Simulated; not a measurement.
# What r²SCAN and CCSD(T) cost for C3H2F2N2Se

C3H2F2N2Se (SMILES FCc1n[se]c(F)n1) has 10 atoms, and is taken here as neutral and with spin multiplicity 1. A run at the CCSD(T)/def2-SVP level (140 basis functions) took 56 s, on 2 threads of an Intel Xeon at 2.7 GHz. Every run below took under a minute.

Neighbour distances include: N–Se 1.83 Å, C–Se 1.89 Å, C–F 1.31 to 1.38 Å, C–N 1.28 to 1.38 Å. Single points, computed with an electronic-structure code. Each one ran with 2 threads of an Intel Xeon at 2.7 GHz.
- MP2 (def2-TZVPP, 293 functions; 16 frozen orbitals): 15 s; energy −2824.14439 hartree, correlation energy −1.62847 hartree
- CCSD(T) (def2-SVP, 140 functions; 16 frozen orbitals): 56 s; energy −2823.07564 hartree, correlation energy −1.37403 hartree

No ratio is drawn from the two times, since the runs differ in settings.

Another geometry was used too. Neighbour distances include: N–Se 1.77 Å, C–Se 1.88 Å, C–F 1.31 to 1.37 Å, C–N 1.28 to 1.35 Å. Single point, computed with an electronic-structure code. Settings: def2-SVP (140 functions); no search from other starts. r²SCAN-D4 took 2.8 s on 2 threads of an Intel Xeon at 2.7 GHz. Result: energy −2825.40488 hartree.

The CCSD(T)/def2-SVP run was launched with `dft run input.yaml --threads 2 --pin off --max-ram 5220MiB --events-out events.jsonl --progress --plain --runs-dir runs`.

Each time is the wall time of a single run on a host shared with other jobs, which makes it rough. The program was a development build of December 2026, and later builds may differ in speed. Unless noted, its times include a search for a lower state from other starts. The results hold for the settings shown, and need not be converged.
